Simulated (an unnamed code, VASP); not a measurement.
# What PBEsol and HSE06 cost for Ge5Si3

The system is a periodic cell of composition Ge5Si3. A run at the HSE06 level (64 atoms, 1×1×1 shifted k mesh) finished in 17 min in VASP, with 8 MPI ranks on an Intel Xeon Platinum 8488C (Sapphire Rapids).

Cell: 64 atoms, space group P1, edges of 11.148 Å, angles of 90°, 21.65 Å³ per atom. Single points with forces and stress, computed with VASP 6.6.1. Settings: a 1×1×1 shifted k mesh; no spin polarisation; symmetry off.

| Method | Basis | Gap (eV) | Pressure (GPa) | Largest force (eV/Å) | Wall time | Hardware | Notes |
| --- | --- | --- | --- | --- | --- | --- | --- |
| PBEsol | PAW (Ge_d, Si), 550 eV | 1.00 | 0.0 | 0.032 | 27 min | 1 MPI rank, Intel Xeon Platinum 8259CL (Cascade Lake) | also fields on a grid |
| HSE06 | PAW (Ge_d, Si), 410 eV | 1.74 | 0.0 | 0.040 | 17 min | 8 MPI ranks, Intel Xeon Platinum 8488C (Sapphire Rapids) | PRECFOCK = Fast |

No ratio is drawn from the two times, since the runs differ in hardware and settings. The time of HSE06 includes a first step with PBE, which took 2.3 min.

The cell is the same as above. Single point with forces, populations and analysis of states, computed with the unnamed code. Settings: plane waves to 420 eV with PAW; a 1×1×1 shifted k mesh; no spin polarisation; symmetry off. HSE06 result: gap 1.72 eV, largest force 0.034 eV/Å.

Each step of the HSE06 (VASP) run was launched with `mpirun -np 8 vasp_std > vasp.out`.

Each time is the wall time of a single run on a host shared with other jobs, which makes it rough. Gaps are read on the k mesh, which can miss the band edges. The results hold for the settings shown, and need not be converged.
